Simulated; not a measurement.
# How long does r²SCAN take for La35HO54?

The system is a supercell of composition La35HO54. A run at the r²SCAN level (90 atoms, 1×1×1 k mesh) needed 92 s, on 8 threads of an Arm Neoverse V2. Every run below took under five minutes.

Cell: 90 atoms, edges of 11.822, 11.822 and 12.376 Å, angles of 90°, 90° and 120°, 16.64 Å³ per atom. Single points with forces, computed with an electronic-structure code. Settings: a 1×1×1 k mesh; spin-polarised; total moment held. Each run used 8 threads of an Arm Neoverse V2.

| Method | Basis | Gap (eV) | Largest force (eV/Å) | Net moment (μB) | Wall time | Notes |
| --- | --- | --- | --- | --- | --- | --- |
| PBE | PAW (an earlier set), 420 eV | 0.06 | 0.027 | 2.00 | 41 s | started from an earlier run |
| r²SCAN | PAW (an earlier set), 500 eV | 0.08 | 0.361 | 2.00 | 92 s |  |

No cost ratio is given, since the runs differ in settings.

The r²SCAN run was launched with `dft run input.yaml --threads 8 --pin off --max-ram 19783MiB --backend cpu --events-out ev --progress --plain --runs-dir out`.

Times are wall-clock times, each measured once on a host shared with other jobs, which makes it rough. The program was a development build of December 2026, and later builds may differ in speed. With spin, its times can include a search for a lower state. Gaps lie between the cell's highest filled and lowest empty level on the k mesh. The results hold for the settings shown, and need not be converged.
